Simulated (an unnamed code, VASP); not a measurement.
What PBE and r²SCANh cost for TiMo16S36

The system is a supercell of composition TiMo16S36 with a charge of −4 per cell. A run at the r²SCANh level (53 atoms, 1×1×1 k mesh) needed 18 min in VASP, on one NVIDIA H100 GPU and 4 MPI ranks on an AMD EPYC 7R13 (Zen 3).

Cell: 53 atoms, edges of 9.367, 9.367 and 12.083 Å, angles of 90°, 90° and 120°, 17.32 Å³ per atom. Single points with forces and stress, computed with VASP 6.6.1. Settings: a 1×1×1 k mesh; no spin polarisation.

Method   Basis                          Largest force (eV/Å)  Wall time  Hardware                                              Notes
PBE      PAW (Mo_sv, S, Ti_sv), 400 eV  0.020                 8.6 min    1 MPI rank, AMD EPYC (Zen 5)
r²SCANh  PAW (Mo_sv, S, Ti_sv), 440 eV  0.399                 18 min     1 × NVIDIA H100 + 4 MPI ranks, AMD EPYC 7R13 (Zen 3)  PRECFOCK = Fast; also fields on a grid

No ratio is drawn from the two times, since the runs differ in hardware and settings. The time of r²SCANh includes a first step with PBE, which took 3.4 min. A busy host probably lengthened the run of r²SCANh.

Cell: 53 atoms, edges of 9.367, 9.367 and 12.083 Å, angles of 90°, 90° and 120°, 17.32 Å³ per atom. Its atoms' positions may differ from those above. Single points with forces, computed with the unnamed code. Settings: no spin polarisation. Each run used one NVIDIA H100 GPU and 2 threads of an AMD EPYC 7R13 (Zen 3).

Method  Basis                         k mesh         Gap (eV)  Largest force (eV/Å)
PBE     PAW (an earlier set), 420 eV  2×2×2 shifted  0.12      0.502
r²SCAN  PAW (an earlier set), 500 eV  1×1×1 shifted  0.33      0.254

Each step of the r²SCANh run was launched with:
    mpirun -np 4 vasp_gam > vasp.out

Times are wall-clock times, each measured once on a host shared with other jobs, which makes it rough. Other jobs may have used the GPU too. Gaps lie between the cell's highest filled and lowest empty level on the k mesh. The 1×1×1 mesh is coarse, and a denser one would cost more. The results hold for the settings shown, and need not be converged.
